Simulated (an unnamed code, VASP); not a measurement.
# W at 5 levels of theory: results, times and hardware

The system is a periodic cell of composition W. A run at the HSE06 level (1 atom, 1×1×1 k mesh) needed 19 s in the unnamed code, on 4 threads of an Intel Xeon Platinum 8488C (Sapphire Rapids).

Cell: 1 atom, edges of 14.000, 14.400 and 14.800 Å, angles of 90°. Single points, run with the unnamed code. Settings: a 1×1×1 k mesh; spin-polarised; symmetry off.

| Method | Basis | Gap (eV) | Net moment (μB) | Wall time | Hardware | Notes |
| --- | --- | --- | --- | --- | --- | --- |
| PBE | PAW (another set), 420 eV | 1.56 | 6.00 | 16 s | 4 threads, Arm Neoverse V2 |  |
| r²SCAN | PAW (another set), 500 eV | 2.80 | 6.00 | 8.1 min | 4 threads, Arm Neoverse V2 |  |
| HSE06 | PAW (another set), 420 eV | 2.97 | 6.00 | 19 s | 4 threads, Intel Xeon Platinum 8488C (Sapphire Rapids) | also fields on a grid |
| r²SCAN0 | PAW (another set), 500 eV | 4.24 | 6.00 | 1.9 min | 4 threads, Arm Neoverse V2 |  |
| r²SCANh | PAW (another set), 500 eV | 3.38 | 6.00 | 2.2 min | 4 threads, Arm Neoverse V2 |  |

No ratio to PBE is drawn for the higher levels, since the runs differ in hardware or settings. The gap is 1.41 eV wider with HSE06 than with PBE.

The cell is the same as above. Single points with populations, run with VASP 6.6.1. Settings: a 1×1×1 k mesh; spin-polarised; symmetry off. Each run used 1 MPI rank on an Intel Xeon.

| Method | Basis | Gap (eV) | Net moment (μB) | Notes |
| --- | --- | --- | --- | --- |
| PBE | PAW (W_sv), 400 eV | 1.55 | 6.00 | also fields on a grid |
| r²SCAN | PAW (W_sv), 440 eV | 2.82 | 6.00 |  |
| r²SCANh | PAW (W_sv), 440 eV | 3.36 | 6.00 |  |

The HSE06 run was launched with `dft run input.yaml --threads 4 --pin off --max-ram 10240MiB --backend cpu --events-out ev --progress --plain --runs-dir out`.

Times are wall-clock times, each measured once on a host shared with other jobs, which makes it rough. The times of the unnamed code are those of a development build of December 2026. With spin, its times can include a search for a lower state. Gaps lie between the cell's highest filled and lowest empty level on the k mesh. The results hold for the settings shown, and need not be converged.
